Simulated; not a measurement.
# The cost of calculations on RbBa2TaBi2

The system is a crystal of composition RbBa2TaBi2. A run at the r²SCAN level (6 atoms, 6×6×6 k mesh) took 32 s, on 1 thread of an Intel Xeon 6975P-C (Granite Rapids). Every run below took under five minutes.

Cell: 6 atoms, space group R-3m, edges of 8.683 Å, angles of 41.7°, 43.57 Å³ per atom. Single points with forces and stress, computed with an electronic-structure code. Settings: a 6×6×6 k mesh; no spin polarisation. Each one ran with 1 thread of an Intel Xeon 6975P-C (Granite Rapids).
- PBE (plane waves to 420 eV with PAW; also bands on a path, DOS, Bader charges, populations and fields on a grid): 1.7 min; no gap, pressure 0.0 GPa, largest force 0.009 eV/Å
- r²SCAN (plane waves to 500 eV with PAW): 32 s; no gap, pressure −0.3 GPa, largest force 0.284 eV/Å

No ratio is drawn from the two times, since the runs differ in settings.

The r²SCAN run was launched with `dft run input.yaml --threads 1 --pin off --max-ram 2560MiB --backend cpu --events-out ev --progress --plain --runs-dir out`.

Times are wall-clock times, each measured once on a host shared with other jobs, which makes it rough. The times of the program are those of a development build of December 2026. The results hold for the settings shown, and need not be converged.
